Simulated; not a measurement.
# How long does PBE0 take for GaPH5Cl?

GaPH5Cl has 8 atoms, and is taken here as neutral and with spin multiplicity 1. A geometry optimisation at the PBE0-D4/def2-SVP level (93 basis functions) needed 19 s, on 2 threads of an Intel Xeon Platinum 8259CL (Cascade Lake).

Neighbour distances at the start: Ga–P 2.30 Å, Ga–H 1.57 Å, Cl–H 1.34 Å, P–H 1.42 Å. No bond of normal length joins GaPH4 and HCl, which come within 2.62 Å. Geometry optimisation, computed with an electronic-structure code. Settings: def2-SVP (93 functions). PBE0-D4 took 19 s on 2 threads of an Intel Xeon Platinum 8259CL (Cascade Lake). Result: energy −2728.37572 hartree, dipole 0.66 D.

Neighbour distances at the start: Ga–P 2.30 Å, Ga–H 1.58 Å, Cl–H 1.34 Å, P–H 1.43 to 1.44 Å. No bond of normal length joins GaPH4 and HCl, which come within 2.62 Å. Geometry optimisation, run with an electronic-structure code. Settings: def2-SVP (93 functions). PBE took 11 s on 2 threads of an Arm Neoverse V2. Result: energy −2728.25393 hartree, dipole 0.82 D.

The PBE0-D4 run was launched with `dft run input.yaml --threads 2 --pin off --max-ram 3072MiB --backend cpu --events-out ev --progress --plain --runs-dir out`.

Times are wall-clock times, each measured once on a shared host, where other jobs can slow it. The program was a development build of December 2026, and later builds may differ in speed. Unless noted, its times include a search for a lower state from other starts. The results hold for the settings shown, and need not be converged.
